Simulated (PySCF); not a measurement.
# C2Cl2F2: results and run times by method

The system is C2Cl2F2 in a periodic box. A run at the G₀W₀@PBE0 level (6 atoms, 1×1×1 k mesh) took 40 s in PySCF, on 2 threads of an Intel Xeon at 2.7 GHz, building on an earlier run.

Cell: 6 atoms, edges of 12.000, 13.000 and 13.000 Å, angles of 90°. Single points, computed with PySCF 2.14.0. Settings: Gaussian basis 6-31g* (all-electron); a 1×1×1 k mesh; no spin polarisation; integrals read from an earlier run. Each one ran with 2 threads of an Intel Xeon at 2.7 GHz.
- RPA@PBE (14 frozen bands; time includes a second solve with a finite-size correction): 54 s; correlation energy −5.780 eV/atom
- G₀W₀@PBE0 (14 frozen bands): 40 s; gap 11.73 eV

No cost ratio is given, because of a start from an earlier run. The 11.73 eV of G₀W₀@PBE0 is a quasiparticle gap; its starting point has 7.41 eV.

The G₀W₀@PBE0 run was launched with `OMP_NUM_THREADS=2 python -u run.py > log`.

Each time is the wall time of a single run on a shared host, where other jobs can slow it. Gaps lie between the cell's highest filled and lowest empty level on the k mesh. The results hold for the settings shown, and need not be converged.
